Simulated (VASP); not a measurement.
# The cost of calculations on PdBi2

The system is a crystal of composition PdBi2. A run at the r²SCAN level (6 atoms, 8×8×8 k mesh) needed 22 min in VASP, with 1 MPI rank on an Intel Xeon.

Cell: 6 atoms, space group I4/mcm, edges of 5.722 Å, angles of 105.6°, 105.6° and 117.6°, 23.67 Å³ per atom. Single point with forces and stress, run with VASP 6.6.1. Settings: plane waves to 500 eV with PAW (Bi_d, Pd); an 8×8×8 k mesh; no spin polarisation. PBE took 3.9 min with 1 MPI rank on an AMD EPYC (Zen 5). Result: no gap, pressure 4.7 GPa, largest force 0.006 eV/Å.

Another cell: 6 atoms, space group I4/mcm, edges of 5.757 Å, angles of 105.4°, 105.4° and 117.9°, 24.07 Å³ per atom. Single point with forces, stress and fields on a grid, run with VASP 6.6.1. Settings: plane waves to 550 eV with PAW (Bi_d, Pd); an 8×8×8 k mesh; no spin polarisation. r²SCAN took 22 min with 1 MPI rank on an Intel Xeon. Result: no gap, pressure 1.4 GPa, largest force 0.186 eV/Å.

The time of r²SCAN includes a first step with PBE, which took 6.5 min.

Each step of the r²SCAN run was launched with `mpirun -np 1 vasp_std > vasp.out`.

Each time is the wall time of a single run on a shared host, where other jobs can slow it. The results hold for the settings shown, and need not be converged.
